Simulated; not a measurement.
# How long does PBE0 take for C29H12N4ORu?

C29H12N4ORu has 47 atoms, and is taken here with a charge of +1 and with spin multiplicity 2. A run at the PBE0-D4/def2-SVP level (567 basis functions) needed 18 s, on one NVIDIA H100 GPU and 2 threads of an AMD EPYC 7R13 (Zen 3).

Neighbour distances include: Ru–N 2.06 Å, Ru–C 1.77 Å, C–O 1.17 Å, C–N 1.38 Å. Single points, run with an electronic-structure code. Settings: def2-SVP (567 functions); unrestricted; no search from other starts; density fitting; core potential. Each one ran with one NVIDIA H100 GPU and 2 threads of an AMD EPYC 7R13 (Zen 3).

| Method | Energy (hartree) | Wall time | Notes |
| --- | --- | --- | --- |
| PBE-D4 | −1498.53578 | 19 s | started from an earlier run |
| revPBE-D4 | −1500.06134 | 16 s | started from an earlier run |
| B97M-V | −1500.06453 | 22 s | started from an earlier run |
| r²SCAN-D4 | −1499.36312 | 18 s | started from an earlier run |
| PBE0-D4 | −1498.49723 | 18 s |  |
| ωB97M-V | −1499.49702 | 30 s | started from an earlier run |

No ratio to PBE-D4 is drawn for the higher levels, because of different settings or a start from an earlier run. A busy host probably lengthened the run of PBE-D4.

The PBE0-D4 run was launched with `dft run in.yaml --threads 2 --pin off --events-out ev --progress --plain --max-ram 32768MiB --backend cuda --devices 0, --max-vram 18GiB`.

Times are wall-clock times, each measured once on a shared host, where other jobs can slow it. Other jobs may have used the GPU too. The times of the program are those of a development build of December 2026. Results belong to these settings; their convergence is not shown here.
